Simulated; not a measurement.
# What r²SCAN50 and r²SCAN0 cost for Si3NH7

Si3NH7 (SMILES [SiH]N([SiH3])[SiH3]) has 11 atoms, and is taken here as neutral and with spin multiplicity 3, which need not be its ground state. A run at the r²SCAN0/aug-pcseg-2 level (357 basis functions) finished in 11 s, on one NVIDIA H100 GPU and 2 threads of an AMD EPYC 7R13 (Zen 3). Every run below took under a minute.

Neighbour distances: Si–N 1.73 to 1.75 Å, Si–H 1.48 to 1.54 Å. Single points with forces, run with an electronic-structure code.
- r²SCAN0 (aug-pcseg-2, 357 functions; restricted open-shell): 11 s on one NVIDIA H100 GPU and 2 threads of an AMD EPYC 7R13 (Zen 3); energy −927.31134 hartree, dipole 0.38 D
- r²SCAN50-D3(BJ)-ATM (cc-pVDZ, 103 functions; restricted open-shell): 39 s on 2 threads of an AMD EPYC 7R13 (Zen 3); energy −927.22025 hartree, dipole 0.46 D
- PBE-QIDH (cc-pVDZ, 103 functions; 16 frozen orbitals; unrestricted): 15 s on 2 threads of an AMD EPYC 7R13 (Zen 3); energy −926.61869 hartree

No ratio to r²SCAN0/aug-pcseg-2 is drawn for PBE-QIDH/cc-pVDZ, since the runs differ in hardware and settings.

The r²SCAN0/aug-pcseg-2 run was launched with `dft run in.yaml --threads 2 --pin off --events-out ev --progress --plain --max-ram 32768MiB --backend cuda --devices 0, --max-vram 18GiB`.

Times are wall-clock times, each measured once on a shared host, where other jobs can slow it. Other jobs may have used the GPU too. The times of the program are those of a development build of December 2026. Unless noted, its times include a search for a lower state from other starts. The results hold for the settings shown, and need not be converged.
